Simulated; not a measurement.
# CH5BOSi at 11 levels of theory: results, times and hardware

CH5BOSi (SMILES O[SiH]1BC1) has 9 atoms, and is taken here as neutral and with spin multiplicity 1. A run at the CCSD(T)/def2-TZVPP level (205 basis functions) needed 57 s, on 2 threads of an Arm Neoverse V2. Every run below took under a minute.

Neighbour distances include: Si–O 1.64 Å, Si–C 2.06 Å, B–Si 1.88 Å, B–C 1.48 Å. Single points, run with an electronic-structure code. Hardware for each run: 2 threads of an Arm Neoverse V2.

| Method | Basis | Energy (hartree) | Correlation energy (hartree) | HOMO–LUMO gap (eV) | Dipole (D) | Wall time | Notes |
| --- | --- | --- | --- | --- | --- | --- | --- |
| LDA | def2-TZVPP (205 functions) | −428.35304 | – | 3.50 | – | 1.2 s |  |
| BLYP-D4 | def2-TZVPP (205 functions) | −430.68147 | – | 3.61 | – | 2.0 s |  |
| B97M-V | def2-TZVPP (205 functions) | −430.63823 | – | 4.03 | – | 8.0 s |  |
| r²SCAN-D4 | def2-TZVPP (205 functions) | −430.61568 | – | 4.00 | 2.47 | 4.7 s | also forces |
| HSE06-D4 | def2-TZVPP (205 functions) | −430.42059 | – | 4.77 | – | 2.9 s |  |
| LC-ωPBE | def2-TZVPP (205 functions) | −430.53091 | – | 10.32 | – | 2.5 s |  |
| PBE0-D4 | def2-TZVPP (205 functions) | −430.43527 | – | 5.54 | – | 2.5 s |  |
| PBE-QIDH | def2-TZVPP (205 functions) | −430.32246 | – | – | – | 4.8 s | 8 frozen orbitals |
| MP2 | def2-QZVPP (391 functions) | −429.98472 | −0.67898 | – | – | 18 s | 8 frozen orbitals |
| RPA@PBE | def2-TZVPP (205 functions) | −430.30200 | −1.05811 | – | – | 4.5 s | 8 frozen orbitals |
| CCSD(T) | def2-TZVPP (205 functions) | −429.98435 | −0.69438 | – | – | 57 s | 8 frozen orbitals |

With matching settings and hardware, PBE-QIDH/def2-TZVPP took about 3.8 times as long as LDA/def2-TZVPP, RPA@PBE/def2-TZVPP about 3.6 times and CCSD(T)/def2-TZVPP about 46 times. No ratio to LDA/def2-TZVPP is drawn for r²SCAN-D4/def2-TZVPP or MP2/def2-QZVPP, since the runs differ in settings.

The CCSD(T)/def2-TZVPP run was launched with `dft run in.yaml --threads 2 --pin off --events-out ev --progress --plain --max-ram 4352MiB`.

Times are wall-clock times, each measured once on a shared host, where other jobs can slow it. The program was a development build of December 2026, and later builds may differ in speed. Unless noted, its times include a search for a lower state from other starts. The results hold for the settings shown, and need not be converged.
